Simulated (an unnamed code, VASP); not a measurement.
# The cost of calculations on Hg2SbP3

The system is a periodic cell of composition Hg2SbP3. A relaxation of cell and atoms at the r²SCAN+rVV10 level (6 atoms, 6×6×6 k mesh) took 3.1 min in the unnamed code, on 2 threads of an Arm Neoverse V2.

Starting cell: 6 atoms, edges of 6.612, 6.612 and 4.117 Å, angles of 89.9°, 89.9° and 47.8°, 22.24 Å³ per atom. Relaxation of cell and atoms, computed with the unnamed code. Settings: plane waves to 500 eV with PAW; a 6×6×6 k mesh; no spin polarisation. r²SCAN+rVV10 took 3.1 min on 2 threads of an Arm Neoverse V2. Result: relaxed volume 22.28 Å³/atom, no gap.

The cell is the same as at the start above. Single point with forces and stress, run with VASP 6.6.1. Settings: plane waves to 500 eV with PAW (Hg, P, Sb); a 4×4×6 k mesh; no spin polarisation; PBEsol. Result: no gap, pressure 0.4 GPa, largest force 0.030 eV/Å.

The r²SCAN+rVV10 run was launched with `dft run input.yaml --threads 2 --pin off --max-ram 2211MiB --backend cpu --events-out ev --progress --plain --runs-dir out`.

Times are wall-clock times, each measured once on a shared host, where other jobs can slow it. The unnamed code was a development build of December 2026, and later builds may differ in speed. The results hold for the settings shown, and need not be converged.
